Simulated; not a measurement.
# The cost of calculations on AlBSiH

AlBSiH (SMILES [AlH+][B]=[Si]) has 4 atoms, and is taken here with a charge of +1 and with spin multiplicity 3, which need not be its ground state. A run at the r²SCAN-D4/def2-SVP level (55 basis functions) finished in 3.3 s, on 1 thread of an Arm Neoverse V1. Every run below took under ten seconds.

Neighbour distances: B–Si 1.86 Å, Al–B 1.97 Å, Al–H 1.58 Å. Single points, run with an electronic-structure code. Settings: unrestricted. Hardware for each run: 1 thread of an Arm Neoverse V1.
- r²SCAN-D4 (def2-SVP, 55 functions; no search from other starts): 3.3 s; energy −556.67237 hartree
- HF (STO-3G, 24 functions): 0.22 s; energy −549.26189 hartree

No cost ratio is given, since the runs differ in settings. ⟨S²⟩ of the unrestricted determinant reaches 2.16, against 2.00 for a pure spin state.

The r²SCAN-D4/def2-SVP run was launched with `dft run input.yaml --threads 1 --pin off --max-ram 2610MiB --events-out events.jsonl --progress --plain --runs-dir runs`.

Times are wall-clock times, each measured once on a shared host, where other jobs can slow it. The times of the program are those of a development build of December 2026. Unless noted, its times include a search for a lower state from other starts. The results hold for the settings shown, and need not be converged.
